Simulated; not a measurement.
# C2H7Ga at 2 levels of theory: results, times and hardware

C2H7Ga has 10 atoms, and is taken here with a charge of −1 and with spin multiplicity 2. A run at the B3LYP/def2-SVP level (95 basis functions) needed 4.2 s, on 1 thread of an AMD EPYC 7B13 (Zen 3).

Neighbour distances: Ga–C 2.05 Å, Ga–H 1.64 Å, C–H 1.10 to 1.11 Å. Single points, computed with an electronic-structure code. Settings: def2-SVP (95 functions); unrestricted. Each one ran with 1 thread of an AMD EPYC 7B13 (Zen 3).
- PBE: 2.8 s; energy −2004.53185 hartree
- B3LYP: 4.2 s; energy −2005.00679 hartree

No cost ratio is given, because of searches for a lower state.

The B3LYP run was launched with `dft run input.yaml --threads 1 --pin off --max-ram 3480MiB --events-out events.jsonl --progress --plain --runs-dir runs`.

Times are wall-clock times, each measured once on a shared host, where other jobs can slow it. The times of the program are those of a development build of December 2026. Unless noted, its times include a search for a lower state from other starts. The results hold for the settings shown, and need not be converged.
